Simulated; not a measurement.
What PBE and r²SCAN cost for AlHSBrF

AlHSBrF (SMILES [F][Al]([SH])[Br]) has 5 atoms, and is taken here as neutral and with spin multiplicity 1. A geometry optimisation at the r²SCAN-D4/def2-SVP level (87 basis functions) needed 93 s, on 1 thread of an Arm Neoverse V2. Every run below took under five minutes.

Neighbour distances at the start: Al–Br 2.25 Å, Al–S 2.19 Å, Al–F 1.67 Å, S–H 1.37 Å. Geometry optimisations, computed with an electronic-structure code. Settings: def2-SVP (87 functions). Each one ran with 1 thread of an Arm Neoverse V2.

Method     Energy (hartree)  Dipole (D)  Wall time
PBE-D4     −3314.02967       0.94        52 s
r²SCAN-D4  −3314.72209       0.94        93 s

No ratio is drawn from the two times, because of possibly different numbers of steps.

The r²SCAN-D4 run was launched with:
    dft run input.yaml --threads 1 --pin off --max-ram 2560MiB --backend cpu --events-out ev --progress --plain --runs-dir out

Each time is the wall time of a single run on a shared host, where other jobs can slow it. The times of the program are those of a development build of December 2026. Unless noted, its times include a search for a lower state from other starts. The results hold for the settings shown, and need not be converged.
